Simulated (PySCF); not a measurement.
The cost of calculations on CH4BrClGe

CH4BrClGe (SMILES [CH3][GeH]([Cl])[Br]) has 8 atoms, and is taken here as neutral and with spin multiplicity 1. An NMR calculation at the B3LYP/pcSseg-2 level (261 basis functions) took 25 s in PySCF, on 1 thread of an Intel Xeon 6975P-C (Granite Rapids).

Neighbour distances include: Ge–Br 2.30 Å, Ge–Cl 2.16 Å, Ge–C 1.93 Å, Ge–H 1.53 Å. NMR calculations, computed with PySCF 2.14.0 (with in-house routines). Settings: pcSseg-2 (261 functions); density fitting.

Method  Mean C shielding (ppm)  Mean H shielding (ppm)  HOMO–LUMO gap (eV)  Wall time  Hardware
BP86    164.1                   28.69                   5.40                31 s       1 thread, Intel Xeon 6975P-C (Granite Rapids)
PBE     164.8                   28.67                   5.42                30 s       1 thread, Intel Xeon 6975P-C (Granite Rapids)
B3LYP   165.5                   28.96                   7.08                25 s       1 thread, Intel Xeon 6975P-C (Granite Rapids)
PBE0    172.1                   28.86                   7.64                40 s       1 thread, Arm Neoverse V1

At the same numerical settings on the same kind of machine, B3LYP took about 0.83 times as long as PBE. A ratio under one can come from fewer iterations or a quieter host. No ratio to PBE is drawn for PBE0, since the runs differ in hardware.

Each time is the wall time of a single run on a host shared with other jobs, which makes it rough. Results belong to these settings; their convergence is not shown here.
